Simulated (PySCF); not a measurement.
# Timings for C4H12OSi2: WP04 and PBE0

C4H12OSi2 (SMILES CC[SiH]1CC[SiH2]O1) has 19 atoms, and is taken here as neutral and with spin multiplicity 1. An NMR calculation at the PBE0/pcSseg-1 level (193 basis functions) took 21 s in PySCF, on 1 thread of an Arm Neoverse V2.

Neighbour distances include: Si–O 1.68 to 1.69 Å, Si–C 1.87 to 1.90 Å, C–C 1.53 to 1.54 Å, Si–H 1.49 to 1.50 Å. NMR calculations, run with PySCF 2.14.0 (with in-house routines). Settings: pcSseg-1 (193 functions); density fitting. Each run used 1 thread of an Arm Neoverse V2.
- PBE0 (continuum solvent, methanol): 21 s; mean C shielding 176.5 ppm, mean H shielding 29.31 ppm, HOMO–LUMO gap 8.54 eV
- WP04: 21 s; mean C shielding 161.9 ppm, mean H shielding 29.90 ppm, HOMO–LUMO gap 8.26 eV

No cost ratio is given, since the runs differ in settings.

Times are wall-clock times, each measured once on a shared host, where other jobs can slow it. Results belong to these settings; their convergence is not shown here.
